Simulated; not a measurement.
# Timings for SnSiH2: HF and r²SCAN

SnSiH2 (SMILES [Si]=[SnH2]) has 4 atoms, and is taken here as neutral and with spin multiplicity 3, which need not be its ground state. A run at the r²SCAN-D4/def2-SVP level (54 basis functions) finished in 1.3 s, on 1 thread of an Intel Xeon 6975P-C (Granite Rapids). Every run below took under ten seconds.

Neighbour distances: Sn–Si 2.56 Å, Sn–H 1.94 to 1.98 Å. Single points, computed with an electronic-structure code. Settings: unrestricted. Each one ran with 1 thread of an Intel Xeon 6975P-C (Granite Rapids).

| Method | Basis | Energy (hartree) | Wall time | Notes |
| --- | --- | --- | --- | --- |
| r²SCAN-D4 | def2-SVP (54 functions) | −504.81273 | 1.3 s | no search from other starts; core potential |
| HF | STO-3G (38 functions) | −6249.86482 | 1.3 s |  |

No cost ratio is given, since the runs differ in settings.

The r²SCAN-D4/def2-SVP run was launched with `dft run input.yaml --threads 1 --pin off --max-ram 2610MiB --events-out events.jsonl --progress --plain --runs-dir runs`.

Times are wall-clock times, each measured once on a shared host, where other jobs can slow it. The times of the program are those of a development build of December 2026. Unless noted, its times include a search for a lower state from other starts. The results hold for the settings shown, and need not be converged.
